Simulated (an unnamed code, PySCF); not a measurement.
# How long does CCSD(T) take for C4H6FNSi?

C4H6FNSi (SMILES Fc1cccn1[SiH3]) has 13 atoms, and is taken here as neutral and with spin multiplicity 1. A run at the CCSD(T)/def2-SVP level (132 basis functions) needed 33 s in the unnamed code, on 2 threads of an Arm Neoverse V1.

Neighbour distances include: Si–N 1.76 Å, C–F 1.34 Å, C–N 1.36 to 1.37 Å, C–C 1.36 to 1.42 Å. TDDFT calculations with polarisability, run with PySCF 2.14.0 (with in-house routines). Settings: density fitting. Each run used 1 thread of an Arm Neoverse V2.
- OPBE (IGLO-II, 203 functions; 6 singlets and 2 triplets): lowest singlet excitation 4.64 eV, HOMO–LUMO gap 4.64 eV
- PBE0 (def2-SVPD, 195 functions; 6 singlets and 2 triplets): lowest singlet excitation 5.24 eV, HOMO–LUMO gap 6.29 eV

Another geometry was used too. Neighbour distances include: Si–N 1.79 Å, C–F 1.34 Å, C–N 1.38 to 1.40 Å, C–C 1.38 to 1.44 Å. Single points, computed with the unnamed code. Each one ran with 2 threads of an Arm Neoverse V1.
- MP2 (def2-TZVPP, 312 functions; 11 frozen orbitals): 13 s; energy −599.11270 hartree, correlation energy −1.20764 hartree
- CCSD(T) (def2-SVP, 132 functions; 11 frozen orbitals): 33 s; energy −598.49862 hartree, correlation energy −1.05167 hartree

No ratio is drawn from the two times, since the runs differ in settings.

Neighbour distances include: Si–N 1.76 Å, C–F 1.34 Å, C–N 1.36 to 1.37 Å, C–C 1.36 to 1.42 Å. Single point, run with the unnamed code. Settings: def2-SVP (132 functions); no search from other starts. r²SCAN-D4 took 3.6 s on 2 threads of an Arm Neoverse V1. Result: energy −599.60069 hartree, HOMO–LUMO gap 5.12 eV.

The CCSD(T)/def2-SVP run was launched with `dft run input.yaml --threads 2 --pin off --max-ram 5220MiB --events-out events.jsonl --progress --plain --runs-dir runs`.

Times are wall-clock times, each measured once on a host shared with other jobs, which makes it rough. The unnamed code was a development build of December 2026, and later builds may differ in speed. Unless noted, its times include a search for a lower state from other starts. Results belong to these settings; their convergence is not shown here.
